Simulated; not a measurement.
# The cost of calculations on Ga4As4

Ga4As4 has 8 atoms, and is taken here as neutral and with spin multiplicity 3, which need not be its ground state. A run at the PBE0-D4/def2-SVP level (256 basis functions) finished in 34 s, on 6 threads of an Intel Xeon Platinum 8488C (Sapphire Rapids).

Neighbour distances: As–As 2.52 to 2.54 Å, Ga–As 2.37 to 2.88 Å, Ga–Ga 2.91 to 3.02 Å. Single points, computed with an electronic-structure code. Settings: def2-SVP (256 functions); unrestricted; no search from other starts. Hardware for each run: 6 threads of an Intel Xeon Platinum 8488C (Sapphire Rapids).

| Method | Energy (hartree) | Wall time | Notes |
| --- | --- | --- | --- |
| PBE-D4 | −16638.58116 | 9.0 s | started from an earlier run |
| r²SCAN-D4 | −16640.99823 | 40 s | started from an earlier run |
| PBE0-D4 | −16638.96423 | 34 s |  |

No ratio to PBE-D4 is drawn for r²SCAN-D4 or PBE0-D4, because of different settings or a start from an earlier run.

The PBE0-D4 run was launched with `dft run in.yaml --threads 6 --pin off --events-out ev --progress --plain --max-ram 7833MiB`.

Each time is the wall time of a single run on a shared host, where other jobs can slow it. The program was a development build of December 2026, and later builds may differ in speed. Results belong to these settings; their convergence is not shown here.
